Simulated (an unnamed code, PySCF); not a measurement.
# C2H4OSe at 15 levels of theory: results, times and hardware

C2H4OSe (SMILES [SeH]C1CO1) has 8 atoms, and is taken here as neutral and with spin multiplicity 1. A run at the CCSD(T)/def2-TZVPP level (197 basis functions) needed 42 s in the unnamed code, on 2 threads of an AMD EPYC 9R45 (Zen 5).

Neighbour distances include: C–Se 1.94 Å, C–O 1.40 to 1.42 Å, C–C 1.46 Å, Se–H 1.47 Å. Single points, run with the unnamed code. Each run used 2 threads of an AMD EPYC 9R45 (Zen 5).

| Method | Basis | Energy (hartree) | Correlation energy (hartree) | HOMO–LUMO gap (eV) | Dipole (D) | Wall time | Notes |
| --- | --- | --- | --- | --- | --- | --- | --- |
| LDA | def2-TZVPP (197 functions) | −2550.71639 | – | 4.55 | – | 0.70 s |  |
| BLYP-D4 | def2-TZVPP (197 functions) | −2555.40039 | – | 4.51 | – | 1.1 s |  |
| B97M-V | def2-TZVPP (197 functions) | −2554.94239 | – | 5.16 | – | 4.0 s |  |
| r²SCAN-D4 | def2-TZVPP (197 functions) | −2555.30709 | – | 5.10 | 2.32 | 2.4 s | also forces |
| HSE06-D4 | def2-TZVPP (197 functions) | −2554.94316 | – | 5.91 | – | 1.7 s |  |
| PBE0-D4 | def2-TZVPP (197 functions) | −2554.94833 | – | 6.69 | – | 1.5 s |  |
| ωB97X-V | def2-TZVPP (197 functions) | −2555.13333 | – | 11.16 | – | 3.8 s |  |
| PBE-QIDH | def2-TZVPP (197 functions) | −2554.60173 | – | – | – | 2.8 s | 12 frozen orbitals |
| MP2 | def2-QZVPP (380 functions) | −2554.00761 | −1.18425 | – | – | 11 s | 12 frozen orbitals |
| RPA@PBE | def2-TZVPP (197 functions) | −2554.03003 | −1.31231 | – | – | 2.5 s | 12 frozen orbitals |
| CCSD(T) | def2-TZVPP (197 functions) | −2553.66636 | −0.89746 | – | – | 42 s | 12 frozen orbitals |

At the same numerical settings on the same kind of machine, PBE-QIDH/def2-TZVPP took about 2.5 times as long as BLYP-D4/def2-TZVPP, RPA@PBE/def2-TZVPP about 2.3 times and CCSD(T)/def2-TZVPP about 38 times. No ratio to BLYP-D4/def2-TZVPP is drawn for r²SCAN-D4/def2-TZVPP or MP2/def2-QZVPP, since the runs differ in settings.

Neighbour distances include: C–Se 1.94 Å, C–O 1.40 to 1.42 Å, C–C 1.46 Å, Se–H 1.47 Å. Single points with forces, computed with PySCF 2.14.0. Hardware for each run: 1 thread of an Intel Xeon at 2.7 GHz.

| Method | Basis | Energy (hartree) | HOMO–LUMO gap (eV) | Dipole (D) |
| --- | --- | --- | --- | --- |
| BP86 | 6-311G** (122 functions) | −2555.61962 | 4.58 | 2.36 |
| r²SCAN | def2-SVP (94 functions) | −2554.83525 | 5.19 | 2.46 |
| HF | def2-SVP (94 functions) | −2552.28874 | 13.15 | 2.89 |
| PBE0 | def2-SVP (94 functions) | −2554.47153 | 6.85 | 2.47 |

The CCSD(T)/def2-TZVPP run was launched with `dft run in.yaml --threads 2 --pin off --events-out ev --progress --plain --max-ram 4352MiB`.

Times are wall-clock times, each measured once on a host shared with other jobs, which makes it rough. The times of the unnamed code are those of a development build of December 2026. Unless noted, its times include a search for a lower state from other starts. The results hold for the settings shown, and need not be converged.
